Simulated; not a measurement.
Timings for C5H6BPS: r²SCAN, CCSD(T) and more

C5H6BPS (SMILES Bc1ccc(S)pc1) has 14 atoms, and is taken here as neutral and with spin multiplicity 1. A run at the CCSD(T)/def2-SVP level (150 basis functions) finished in 83 s, on 2 threads of an Intel Xeon at 2.5 GHz (Skylake/Cascade Lake). Every run below took under five minutes.

Neighbour distances include: C–S 1.75 Å, C–P 1.73 to 1.76 Å, C–C 1.39 to 1.41 Å, B–C 1.54 Å. Single points, computed with an electronic-structure code. Hardware for each run: 2 threads of an Intel Xeon at 2.5 GHz (Skylake/Cascade Lake).

Method   Basis                       Energy (hartree)  Correlation energy (hartree)  Wall time  Notes
MP2      def2-TZVPP (354 functions)  −957.05761        −1.20672                      60 s       16 frozen orbitals
CCSD(T)  def2-SVP (150 functions)    −956.44104        −1.08345                      83 s       16 frozen orbitals

No cost ratio is given, since the runs differ in settings.

Another geometry was used too. Neighbour distances include: C–S 1.77 Å, C–P 1.73 to 1.75 Å, C–C 1.38 to 1.40 Å, B–C 1.55 Å. Single point, computed with an electronic-structure code. Settings: def2-SVP (150 functions); no search from other starts. r²SCAN-D4 took 6.3 s on 2 threads of an Intel Xeon at 2.5 GHz (Skylake/Cascade Lake). Result: energy −957.93290 hartree, HOMO–LUMO gap 3.07 eV.

The CCSD(T)/def2-SVP run was launched with:
    dft run input.yaml --threads 2 --pin off --max-ram 5220MiB --events-out events.jsonl --progress --plain --runs-dir runs

Each time is the wall time of a single run on a shared host, where other jobs can slow it. The program was a development build of December 2026, and later builds may differ in speed. Unless noted, its times include a search for a lower state from other starts. The results hold for the settings shown, and need not be converged.
